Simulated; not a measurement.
# Timings for CH2NaO: PBE, CCSD(T) and more

CH2NaO has 5 atoms, and is taken here with a charge of +1 and with spin multiplicity 1. A run at the CCSD(T)/def2-TZVPP level (122 basis functions) needed 10 s, on 2 threads of an Arm Neoverse V1.

Neighbour distances: Na–C 2.36 Å, C–O 1.37 Å, O–H 0.98 to 0.99 Å. Single points, computed with an electronic-structure code. Settings: def2-TZVPP (122 functions). Each one ran with 2 threads of an Arm Neoverse V1.
- PBE-D4: 1.5 s; energy −276.19597 hartree
- r²SCAN-D4: 2.2 s; energy −276.34779 hartree
- B3LYP-D4: 1.2 s; energy −276.46193 hartree
- PBE0-D4: 1.1 s; energy −276.21166 hartree, HOMO–LUMO gap 3.03 eV
- ωB97M-V: 7.0 s; energy −276.39334 hartree
- CCSD(T) (3 frozen orbitals): 10 s; energy −275.98176 hartree, correlation energy −0.57853 hartree

On like hardware and at like settings, r²SCAN-D4 took about 1.5 times as long as PBE-D4, ωB97M-V about 4.7 times and CCSD(T) about 6.8 times.

The CCSD(T) run was launched with `dft run in.yaml --threads 2 --pin off --events-out ev --progress --plain --max-ram 4352MiB`.

Each time is the wall time of a single run on a host shared with other jobs, which makes it rough. The times of the program are those of a development build of December 2026. Unless noted, its times include a search for a lower state from other starts. The results hold for the settings shown, and need not be converged.
